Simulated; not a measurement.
# What PBE and PBE0 cost for Pt3N

Pt3N has 4 atoms, and is taken here as neutral and with spin multiplicity 2. A run at the PBE0-D4/def2-TZVP level (151 basis functions) took 16 s, on 4 threads of an Arm Neoverse V1, building on an earlier run.

Neighbour distances: Pt–Pt 2.55 to 3.06 Å, Pt–N 1.79 Å. Single points, run with an electronic-structure code. Settings: def2-TZVP (151 functions); unrestricted; no search from other starts; core potential; started from an earlier run. Hardware for each run: 4 threads of an Arm Neoverse V1.

| Method | Energy (hartree) | Wall time |
| --- | --- | --- |
| PBE-D4 | −412.88759 | 7.5 s |
| r²SCAN-D4 | −412.91297 | 16 s |
| PBE0-D4 | −412.67126 | 16 s |

No ratio to PBE-D4 is drawn for r²SCAN-D4 or PBE0-D4, because of a start from an earlier run. ⟨S²⟩ of the unrestricted determinant reaches 0.94, against 0.75 for a pure spin state.

The PBE0-D4 run was launched with `dft run in.yaml --threads 4 --pin off --events-out ev --progress --plain --max-ram 3916MiB`.

Times are wall-clock times, each measured once on a host shared with other jobs, which makes it rough. The program was a development build of December 2026, and later builds may differ in speed. The results hold for the settings shown, and need not be converged.
